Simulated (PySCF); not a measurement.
# The cost of calculations on C5H8N2S

C5H8N2S (SMILES CC(C)c1cnsn1) has 16 atoms, and is taken here as neutral and with spin multiplicity 1. An NMR calculation at the PBE0/pcSseg-1 level (183 basis functions) finished in 84 s in PySCF, on 1 thread of an Intel Xeon at 2.5 GHz. Every run below took under five minutes.

Neighbour distances: N–S 1.62 Å, C–N 1.31 to 1.32 Å, C–C 1.42 to 1.53 Å, C–H 1.07 to 1.09 Å. NMR calculations, run with PySCF 2.14.0 (with in-house routines). Settings: density fitting.

| Method | Basis | Mean C shielding (ppm) | Mean H shielding (ppm) | HOMO–LUMO gap (eV) | Wall time | Hardware | Notes |
| --- | --- | --- | --- | --- | --- | --- | --- |
| PW91 | 6-311G** (200 functions) | 104.8 | 29.48 | 4.43 | 67 s | 1 thread, Intel Xeon Platinum 8259CL (Cascade Lake) |  |
| B97-2 | 6-31++G** (196 functions) | 121.1 | 29.34 | 6.00 | 48 s | 1 thread, Intel Xeon Platinum 8259CL (Cascade Lake) |  |
| PBE0 | pcSseg-1 (183 functions) | 104.8 | 29.15 | 6.36 | 84 s | 1 thread, Intel Xeon at 2.5 GHz | also fields on a grid |

No ratio to PW91/6-311G** is drawn for B97-2/6-31++G** or PBE0/pcSseg-1, since the runs differ in hardware or settings.

Each time is the wall time of a single run on a host shared with other jobs, which makes it rough. Results belong to these settings; their convergence is not shown here.
